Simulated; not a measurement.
# CH2F2MgO: results and run times by method

CH2F2MgO (SMILES [F][MgH-]12[O][CH]1[F+]2) has 7 atoms, and is taken here as neutral and with spin multiplicity 1. A run at the r²SCAN-D4/def2-SVP level (84 basis functions) needed 2.0 s, on 1 thread of an Intel Xeon Platinum 8375C (Ice Lake). Every run below took under ten seconds.

Neighbour distances include: Mg–F 1.82 to 2.27 Å, Mg–O 2.04 Å, Mg–C 2.19 Å, C–F 1.38 Å. Single points, computed with an electronic-structure code. Each one ran with 1 thread of an Intel Xeon Platinum 8375C (Ice Lake).
- r²SCAN-D4 (def2-SVP, 84 functions; no search from other starts): 2.0 s; energy −513.85581 hartree
- HF (STO-3G, 31 functions): 0.34 s; energy −505.59375 hartree

No ratio is drawn from the two times, since the runs differ in settings.

The r²SCAN-D4/def2-SVP run was launched with `dft run input.yaml --threads 1 --pin off --max-ram 2610MiB --events-out events.jsonl --progress --plain --runs-dir runs`.

Each time is the wall time of a single run on a shared host, where other jobs can slow it. The times of the program are those of a development build of December 2026. Unless noted, its times include a search for a lower state from other starts. Results belong to these settings; their convergence is not shown here.
